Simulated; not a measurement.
# Timings for CH7BSi2: BLYP, CCSD(T) and more

CH7BSi2 has 11 atoms, and is taken here as neutral and with spin multiplicity 1. A run at the CCSD(T)/def2-TZVPP level (244 basis functions) needed 8.8 min, on 2 threads of an Arm Neoverse V1. Every run below took under ten minutes.

Neighbour distances include: Si–Si 2.39 Å, Si–C 1.87 to 1.91 Å, B–Si 1.92 to 2.19 Å, Si–H 1.48 to 1.50 Å. Single points, computed with an electronic-structure code. Settings: def2-TZVPP (244 functions). Hardware for each run: 2 threads of an Arm Neoverse V1.

| Method | Energy (hartree) | Correlation energy (hartree) | HOMO–LUMO gap (eV) | Dipole (D) | Wall time | Notes |
| --- | --- | --- | --- | --- | --- | --- |
| BLYP-D4 | −646.10625 | – | 3.02 | – | 3.9 s |  |
| revPBE-D4 | −646.03249 | – | 3.06 | – | 3.5 s |  |
| B97M-V | −646.01259 | – | 3.35 | – | 17 s |  |
| r²SCAN-D4 | −646.04806 | – | 3.33 | 2.24 | 9.0 s | also forces |
| HSE06-D4 | −645.79916 | – | 3.95 | – | 5.5 s |  |
| PBE0-D4 | −645.81774 | – | 4.71 | – | 5.5 s |  |
| ωB97X-V | −646.02835 | – | 8.74 | – | 14 s |  |
| B2PLYP | −645.82337 | – | – | – | 9.5 s | 12 frozen orbitals |
| RPA@PBE | −645.39416 | −0.98520 | – | – | 8.0 s | 12 frozen orbitals |
| CCSD(T) | −645.07993 | −0.62051 | – | – | 8.8 min | 12 frozen orbitals |

On like hardware and at like settings, B2PLYP took about 2.4 times as long as BLYP-D4, RPA@PBE about 2.0 times and CCSD(T) about 140 times. No ratio to BLYP-D4 is drawn for r²SCAN-D4, since the runs differ in settings.

The CCSD(T) run was launched with `dft run in.yaml --threads 2 --pin off --events-out ev --progress --plain --max-ram 4352MiB`.

Times are wall-clock times, each measured once on a shared host, where other jobs can slow it. The times of the program are those of a development build of December 2026. Unless noted, its times include a search for a lower state from other starts. Results belong to these settings; their convergence is not shown here.
